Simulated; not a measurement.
# What PBE and CCSD(T) cost for C2H6GeO2

C2H6GeO2 has 11 atoms, and is taken here as neutral and with spin multiplicity 1. A run at the CCSD(T)/def2-SVP level (118 basis functions) needed 12 s, on 4 threads of an Arm Neoverse V2, building on an earlier run.

Neighbour distances: Ge–O 1.79 Å, C–O 1.40 Å, C–H 1.10 to 1.11 Å. Single points, run with an electronic-structure code. Settings: no search from other starts; started from an earlier run. Each one ran with 4 threads of an Arm Neoverse V2.

| Method | Basis | Energy (hartree) | Correlation energy (hartree) | HOMO–LUMO gap (eV) | Dipole (D) | Wall time | Notes |
| --- | --- | --- | --- | --- | --- | --- | --- |
| PBE-D4 | def2-TZVP (208 functions) | −2306.81725 | – | 4.10 | 1.52 | 2.3 s | also forces |
| r²SCAN-D4 | def2-TZVP (208 functions) | −2307.25707 | – | 4.49 | – | 4.0 s |  |
| HF | def2-TZVP (208 functions) | −2304.43532 | – | 11.83 | – | 1.6 s |  |
| BHLYP-D4 | def2-TZVP (208 functions) | −2307.25417 | – | 8.18 | – | 2.9 s |  |
| LC-ωPBE | def2-TZVP (208 functions) | −2306.97024 | – | 11.09 | – | 2.4 s |  |
| PBE0-D4 | def2-TZVP (208 functions) | −2306.87325 | – | 6.27 | – | 2.8 s |  |
| MP2 | def2-TZVP (208 functions) | −2305.47481 | −1.03947 | – | – | 2.6 s | 13 frozen orbitals |
| CCSD(T) | def2-SVP (118 functions) | −2304.82244 | −0.92678 | – | – | 12 s | 13 frozen orbitals |

No ratio to PBE-D4/def2-TZVP is drawn for the higher levels, since the runs differ in settings.

The CCSD(T)/def2-SVP run was launched with `dft run in.yaml --threads 4 --pin off --events-out ev --progress --plain --max-ram 4787MiB`.

Times are wall-clock times, each measured once on a shared host, where other jobs can slow it. The program was a development build of December 2026, and later builds may differ in speed. Results belong to these settings; their convergence is not shown here.
